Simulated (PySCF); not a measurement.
# How long does B3LYP take for C3H3?

C3H3 has 6 atoms, and is taken here with a charge of +1 and with spin multiplicity 3, which need not be its ground state. A run at the B3LYP-D3(BJ)/ma-def2-TZVP level (123 basis functions) took 3.8 s in PySCF, on 1 thread of an Arm Neoverse V1.

Neighbour distances: C–C 1.26 to 1.41 Å, C–H 1.10 to 1.12 Å. Single points, run with PySCF 2.14.0 (with in-house routines). Settings: ma-def2-TZVP (123 functions); unrestricted; density fitting. Hardware for each run: 1 thread of an Arm Neoverse V1.
- OPBE: 6.7 s; energy −115.55472 hartree
- B3LYP-D3(BJ): 3.8 s; energy −115.59468 hartree
- PBE0-D3(BJ): 3.6 s; energy −115.43865 hartree

With matching settings and hardware, PBE0-D3(BJ) took about 0.54 times as long as OPBE. A ratio under one can come from fewer iterations or a quieter host.

Each time is the wall time of a single run on a shared host, where other jobs can slow it. Results belong to these settings; their convergence is not shown here.
